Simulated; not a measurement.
# Timings for Li63BS32: PBEsol and HSE06

The system is a supercell of composition Li63BS32 with a charge of +1 per cell. A run at the HSE06 level (96 atoms, 1×1×1 shifted k mesh) finished in 40 s, on one NVIDIA GB200 GPU and 8 threads of an Arm Neoverse V2.

Cell: 96 atoms, edges of 11.314 Å, angles of 90°, 15.09 Å³ per atom. Single point with forces, populations and analysis of states, run with an electronic-structure code. Settings: plane waves to 420 eV with PAW; a 1×1×1 shifted k mesh; spin-polarised; symmetry off. HSE06 took 40 s on one NVIDIA GB200 GPU and 8 threads of an Arm Neoverse V2. Result: largest force 0.179 eV/Å.

At one k point in this cell, the results of HSE06 may be off.

Starting cell: 96 atoms, edges of 11.314 Å, angles of 90°, 15.09 Å³ per atom. Its atoms' positions may differ from those above. Relaxation of the atoms, computed with an electronic-structure code. Further output: populations. Settings: plane waves to 420 eV with PAW; a 1×1×1 shifted k mesh; spin-polarised; symmetry off. PBEsol took 6.5 s on one NVIDIA GB200 GPU and 8 threads of an Arm Neoverse V2. Result: gap 0.30 eV, net moment 1.00 μB.

The HSE06 run was launched with `dft run in.yaml --threads 8 --pin off --max-ram 118750MiB --runs-dir r --events-out ev --progress --plain --backend cuda --devices 0, --max-vram 170GiB`.

Times are wall-clock times, each measured once on a shared host, where other jobs can slow it. Other jobs may have used the GPU too. The times of the program are those of a development build of December 2026. With spin, its times can include a search for a lower state. Gaps lie between the cell's highest filled and lowest empty level on the k mesh. Results belong to these settings; their convergence is not shown here.
